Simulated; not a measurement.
# C3H4ClFSi at 8 levels of theory: results, times and hardware

C3H4ClFSi (SMILES C#CC[SiH](F)Cl) has 10 atoms, and is taken here as neutral and with spin multiplicity 1. A run at the CCSD(T)/def2-TZVPP level (264 basis functions) took 67 s, on 4 threads of an AMD EPYC 9R45 (Zen 5). Every run below took under five minutes.

Neighbour distances include: Si–Cl 2.04 Å, Si–F 1.59 Å, Si–C 1.87 Å, C–C 1.20 to 1.45 Å. Single points, computed with an electronic-structure code. Hardware for each run: 4 threads of an AMD EPYC 9R45 (Zen 5).

| Method | Basis | Energy (hartree) | Correlation energy (hartree) | HOMO–LUMO gap (eV) | Dipole (D) | Wall time | Notes |
| --- | --- | --- | --- | --- | --- | --- | --- |
| PBE-D4 | def2-TZVPP (264 functions) | −965.85097 | – | 6.02 | 1.26 | 1.2 s | also forces |
| r²SCAN-D4 | def2-TZVPP (264 functions) | −966.26871 | – | 6.59 | 1.30 | 1.9 s | also forces |
| B3LYP-D4 | def2-TZVPP (264 functions) | −966.48797 | – | 7.74 | 1.34 | 2.4 s | also forces |
| PBE0-D4 | def2-TZVPP (264 functions) | −965.92731 | – | 8.17 | – | 1.5 s |  |
| ωB97X-V | def2-TZVPP (264 functions) | −966.25199 | – | 12.67 | – | 3.2 s |  |
| B2PLYP | def2-TZVPP (264 functions) | −966.03230 | – | – | – | 2.5 s | 14 frozen orbitals |
| MP2 | def2-QZVPP (488 functions) | −965.12650 | −1.10632 | – | – | 11 s | 14 frozen orbitals |
| CCSD(T) | def2-TZVPP (264 functions) | −965.09569 | −1.10715 | – | – | 67 s | 14 frozen orbitals |

On like hardware and at like settings, r²SCAN-D4/def2-TZVPP took about 1.6 times as long as PBE-D4/def2-TZVPP, and B3LYP-D4/def2-TZVPP about 2.0 times. No ratio to PBE-D4/def2-TZVPP is drawn for the other higher levels, since the runs differ in settings.

The CCSD(T)/def2-TZVPP run was launched with `dft run in.yaml --threads 4 --pin off --events-out ev --progress --plain --max-ram 10444MiB`.

Each time is the wall time of a single run on a shared host, where other jobs can slow it. The program was a development build of December 2026, and later builds may differ in speed. Unless noted, its times include a search for a lower state from other starts. The results hold for the settings shown, and need not be converged.
